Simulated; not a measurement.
Mo23Se48: results and run times by method

The system is a supercell of composition Mo23Se48. A run at the HSE06 level (71 atoms, 1×1×1 shifted k mesh) finished in 67 s, on one NVIDIA H100 GPU and 4 threads of an AMD EPYC 7R13 (Zen 3), building on an earlier run. Every run below took under five minutes.

Cell: 71 atoms, edges of 11.252, 11.252 and 12.743 Å, angles of 90°, 90° and 120°, 19.68 Å³ per atom. Single points with forces, computed with an electronic-structure code. Settings: no spin polarisation. Each one ran with one NVIDIA H100 GPU and 4 threads of an AMD EPYC 7R13 (Zen 3).

Method  Basis                         k mesh         Gap (eV)  Largest force (eV/Å)  Wall time  Notes
PBE     PAW (an earlier set), 420 eV  2×2×2 shifted  0.23      0.183                 21 s       started from an earlier run; also populations and analysis of states
r²SCAN  PAW (an earlier set), 500 eV  1×1×1 shifted  0.33      0.317                 7.0 s
HSE06   PAW (an earlier set), 420 eV  1×1×1 shifted  0.66      0.616                 67 s       started from an earlier run; also populations and analysis of states

No ratio to PBE is drawn for r²SCAN or HSE06, since the runs differ in settings.

Each time is the wall time of a single run on a host shared with other jobs, which makes it rough. Other jobs may have used the GPU too. The program was a development build of December 2026, and later builds may differ in speed. Gaps lie between the cell's highest filled and lowest empty level on the k mesh. The results hold for the settings shown, and need not be converged.
